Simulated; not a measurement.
# Timings for C5H9NO2: HF and r²SCAN

C5H9NO2 (SMILES COC(=O)CC(C)=N) has 17 atoms, and is taken here as neutral and with spin multiplicity 1. A run at the r²SCAN-D4/def2-SVP level (157 basis functions) needed 2.2 s, on 4 threads of an Arm Neoverse V1.

Neighbour distances include: C–O 1.20 to 1.42 Å, C–N 1.26 Å, C–C 1.50 to 1.52 Å, N–H 1.02 Å. Single points, run with an electronic-structure code. Each one ran with 4 threads of an Arm Neoverse V1.

| Method | Basis | Energy (hartree) | Wall time | Notes |
| --- | --- | --- | --- | --- |
| r²SCAN-D4 | def2-SVP (157 functions) | −400.62485 | 2.2 s | no search from other starts |
| HF | STO-3G (49 functions) | −393.65326 | 0.24 s |  |

No ratio is drawn from the two times, since the runs differ in settings.

The r²SCAN-D4/def2-SVP run was launched with `dft run input.yaml --threads 4 --pin off --max-ram 7830MiB --events-out events.jsonl --progress --plain --runs-dir runs`.

Each time is the wall time of a single run on a host shared with other jobs, which makes it rough. The program was a development build of December 2026, and later builds may differ in speed. Unless noted, its times include a search for a lower state from other starts. Results belong to these settings; their convergence is not shown here.
